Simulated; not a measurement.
C2H7FSSi: results and run times by method

C2H7FSSi (SMILES FC[SiH2]CS) has 12 atoms, and is taken here as neutral and with spin multiplicity 1. A run at the CCSD(T)/def2-TZVPP level (275 basis functions) needed 3.3 min, on 4 threads of an Arm Neoverse V2.

Neighbour distances include: C–S 1.81 Å, Si–C 1.88 to 1.89 Å, C–F 1.40 Å, S–H 1.34 Å. Single points, computed with an electronic-structure code. Each one ran with 4 threads of an Arm Neoverse V2.

Method     Basis                       Energy (hartree)  Correlation energy (hartree)  HOMO–LUMO gap (eV)  Dipole (D)  Wall time  Notes
PBE-D4     def2-TZVPP (275 functions)  −867.51734        –                             4.81                1.58        2.4 s      also forces
r²SCAN-D4  def2-TZVPP (275 functions)  −867.89580        –                             5.39                1.70        4.6 s      also forces
B3LYP-D4   def2-TZVPP (275 functions)  −868.10114        –                             6.46                1.75        4.7 s      also forces
PBE0-D4    def2-TZVPP (275 functions)  −867.59232        –                             6.93                –           3.1 s
ωB97X-V    def2-TZVPP (275 functions)  −867.88021        –                             11.33               –           7.5 s
B2PLYP     def2-TZVPP (275 functions)  −867.65983        –                             –                   –           5.5 s      13 frozen orbitals
MP2        def2-QZVPP (521 functions)  −866.80102        −0.97080                      –                   –           25 s       13 frozen orbitals
CCSD(T)    def2-TZVPP (275 functions)  −866.79435        −0.99261                      –                   –           3.3 min    13 frozen orbitals

On like hardware and at like settings, r²SCAN-D4/def2-TZVPP took about 1.9 times as long as PBE-D4/def2-TZVPP, and B3LYP-D4/def2-TZVPP about 1.9 times. No ratio to PBE-D4/def2-TZVPP is drawn for the other higher levels, since the runs differ in settings.

The CCSD(T)/def2-TZVPP run was launched with:
    dft run in.yaml --threads 4 --pin off --events-out ev --progress --plain --max-ram 10444MiB

Each time is the wall time of a single run on a shared host, where other jobs can slow it. The program was a development build of December 2026, and later builds may differ in speed. Unless noted, its times include a search for a lower state from other starts. The results hold for the settings shown, and need not be converged.
